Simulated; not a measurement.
CH2CuIMg: results and run times by method

CH2CuIMg has 6 atoms, and is taken here as neutral and with spin multiplicity 1. A run at the r²SCAN-D4/def2-SVP level (99 basis functions) finished in 8.4 s, on 1 thread of an Intel Xeon at 2.5 GHz (Skylake/Cascade Lake).

Neighbour distances include: Mg–I 3.26 Å, C–I 2.20 Å, Mg–Cu 2.61 Å, Cu–C 1.91 Å. Single points, run with an electronic-structure code. Each one ran with 1 thread of an Intel Xeon at 2.5 GHz (Skylake/Cascade Lake).

Method     Basis                    Energy (hartree)  Wall time  Notes
r²SCAN-D4  def2-SVP (99 functions)  −2177.25436       8.4 s      no search from other starts; core potential
HF         STO-3G (61 functions)    −8706.56093       31 s

No ratio is drawn from the two times, since the runs differ in settings.

The r²SCAN-D4/def2-SVP run was launched with:
    dft run input.yaml --threads 1 --pin off --max-ram 2610MiB --events-out events.jsonl --progress --plain --runs-dir runs

Times are wall-clock times, each measured once on a host shared with other jobs, which makes it rough. The program was a development build of December 2026, and later builds may differ in speed. Unless noted, its times include a search for a lower state from other starts. Results belong to these settings; their convergence is not shown here.
